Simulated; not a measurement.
# C7H8O at 2 levels of theory: results, times and hardware

C7H8O (SMILES COc1ccccc1) has 16 atoms, and is taken here as neutral and with spin multiplicity 3, which need not be its ground state. A run at the CCSD/6-31++G** level (192 basis functions) finished in 1.9 min, on one NVIDIA H100 GPU and 2 threads of an AMD EPYC 7R13 (Zen 3). Every run below took under five minutes.

Neighbour distances: C–O 1.35 to 1.41 Å, C–C 1.38 to 1.39 Å, C–H 1.08 to 1.10 Å. Single point, computed with an electronic-structure code. Settings: 6-31++G** (192 functions); unrestricted. CCSD (8 frozen orbitals) took 1.9 min on one NVIDIA H100 GPU and 2 threads of an AMD EPYC 7R13 (Zen 3). Result: energy −345.62187 hartree, correlation energy −1.13882 hartree.

⟨S²⟩ of the unrestricted determinant reaches 2.31, against 2.00 for a pure spin state.

Another geometry was used too. Neighbour distances: C–O 1.36 to 1.42 Å, C–C 1.38 to 1.40 Å, C–H 1.08 to 1.09 Å. Single point with forces, run with an electronic-structure code. Settings: def2-TZVP (296 functions); unrestricted. B3LYP-D4 took 24 s on 4 threads of an Arm Neoverse V1. Result: energy −346.78145 hartree, dipole 1.75 D.

The CCSD/6-31++G** run was launched with `dft run in.yaml --threads 2 --pin off --events-out ev --progress --plain --max-ram 32768MiB --backend cuda --devices 0, --max-vram 18GiB`.

Times are wall-clock times, each measured once on a shared host, where other jobs can slow it. Other jobs may have used the GPU too. The program was a development build of December 2026, and later builds may differ in speed. Unless noted, its times include a search for a lower state from other starts. The results hold for the settings shown, and need not be converged.
